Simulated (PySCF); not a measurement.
# The cost of calculations on C3H7ClSi2

C3H7ClSi2 (SMILES ClC1=CC[SiH2][SiH2]1) has 13 atoms, and is taken here as neutral and with spin multiplicity 1. An NMR calculation at the B3LYP/pcSseg-1 level (158 basis functions) finished in 10 s in PySCF, on 1 thread of an Intel Xeon 6975P-C (Granite Rapids). Every run below took under a minute.

Neighbour distances include: Si–Si 2.34 Å, C–Cl 1.74 Å, Si–C 1.89 to 1.92 Å, C–C 1.35 to 1.50 Å. NMR calculations, computed with PySCF 2.14.0 (with in-house routines). Settings: pcSseg-1 (158 functions); density fitting. Each one ran with 1 thread of an Intel Xeon 6975P-C (Granite Rapids).

| Method | Mean C shielding (ppm) | Mean H shielding (ppm) | HOMO–LUMO gap (eV) | Wall time |
| --- | --- | --- | --- | --- |
| B97-D | 76.0 | 27.55 | 4.65 | 16 s |
| PBE | 73.9 | 27.21 | 4.58 | 16 s |
| B3LYP | 71.4 | 27.56 | 6.23 | 10 s |
| PBE0 | 77.7 | 27.37 | 6.64 | 15 s |
| ωB97X-D | 78.0 | 27.55 | 10.22 | 23 s |

With matching settings and hardware, PBE0 took about as long as PBE.

Times are wall-clock times, each measured once on a host shared with other jobs, which makes it rough. The results hold for the settings shown, and need not be converged.
